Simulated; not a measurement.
# How long does HSE06 take for Mo31S63F?

The system is a supercell of composition Mo31S63F. A run at the HSE06 level (95 atoms, 1×1×1 shifted k mesh) needed 2.1 min, on one NVIDIA H100 GPU and 4 threads of an AMD EPYC 7R13 (Zen 3), building on an earlier run. Every run below took under five minutes.

Cell: 95 atoms, edges of 12.489, 12.489 and 12.083 Å, angles of 90°, 90° and 120°, 17.18 Å³ per atom. Single points with forces, run with an electronic-structure code. Settings: spin-polarised; total moment held. Each run used one NVIDIA H100 GPU and 4 threads of an AMD EPYC 7R13 (Zen 3).
- PBE (plane waves to 420 eV with PAW (an earlier set); 2×2×2 shifted mesh; started from an earlier run; also populations, field gradients and analysis of states): 43 s; gap 0.06 eV, largest force 0.115 eV/Å, net moment 3.00 μB
- r²SCAN (plane waves to 500 eV with PAW (an earlier set); 1×1×1 shifted mesh): 14 s; gap 0.28 eV, largest force 0.246 eV/Å, net moment 3.00 μB
- HSE06 (plane waves to 420 eV with PAW (an earlier set); 1×1×1 shifted mesh; started from an earlier run; also populations, field gradients and analysis of states): 2.1 min; gap 0.75 eV, largest force 0.584 eV/Å, net moment 3.00 μB

No ratio to PBE is drawn for r²SCAN or HSE06, since the runs differ in settings.

Each time is the wall time of a single run on a host shared with other jobs, which makes it rough. Other jobs may have used the GPU too. The times of the program are those of a development build of December 2026. With spin, its times can include a search for a lower state. Gaps lie between the cell's highest filled and lowest empty level on the k mesh. Results belong to these settings; their convergence is not shown here.
